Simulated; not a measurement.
# What PBE and CCSD(T) cost for C2H9BSi2

C2H9BSi2 has 14 atoms, and is taken here as neutral and with spin multiplicity 1. A run at the CCSD(T)/def2-TZVPP level (303 basis functions) needed 17 min, on 4 threads of an Arm Neoverse V1.

Neighbour distances include: Si–Si 2.33 Å, Si–C 1.93 Å, B–Si 2.18 Å, B–C 1.55 Å. Single points, computed with an electronic-structure code. Each run used 4 threads of an Arm Neoverse V1.

| Method | Basis | Energy (hartree) | Correlation energy (hartree) | HOMO–LUMO gap (eV) | Dipole (D) | Wall time | Notes |
| --- | --- | --- | --- | --- | --- | --- | --- |
| PBE-D4 | def2-TZVPP (303 functions) | −685.04722 | – | 4.71 | 0.92 | 3.9 s | also forces |
| r²SCAN-D4 | def2-TZVPP (303 functions) | −685.38119 | – | 5.24 | 0.90 | 7.0 s | also forces |
| PBE0-D4 | def2-TZVPP (303 functions) | −685.12949 | – | 6.78 | – | 4.8 s |  |
| ωB97M-V | def2-TZVPP (303 functions) | −685.38585 | – | 10.78 | 0.88 | 18 s | also forces |
| ωB97X-V | def2-TZVPP (303 functions) | −685.38224 | – | 11.20 | – | 12 s |  |
| B2PLYP | def2-TZVPP (303 functions) | −685.14562 | – | – | – | 8.5 s | 13 frozen orbitals |
| MP2 | def2-QZVPP (581 functions) | −684.32324 | −0.74156 | – | – | 39 s | 13 frozen orbitals |
| CCSD(T) | def2-TZVPP (303 functions) | −684.35267 | −0.79357 | – | – | 17 min | 13 frozen orbitals |

With matching settings and hardware, r²SCAN-D4/def2-TZVPP took about 1.8 times as long as PBE-D4/def2-TZVPP, and ωB97M-V/def2-TZVPP about 4.7 times. No ratio to PBE-D4/def2-TZVPP is drawn for the other higher levels, since the runs differ in settings.

The CCSD(T)/def2-TZVPP run was launched with `dft run in.yaml --threads 4 --pin off --events-out ev --progress --plain --max-ram 10444MiB`.

Times are wall-clock times, each measured once on a host shared with other jobs, which makes it rough. The program was a development build of December 2026, and later builds may differ in speed. Unless noted, its times include a search for a lower state from other starts. The results hold for the settings shown, and need not be converged.
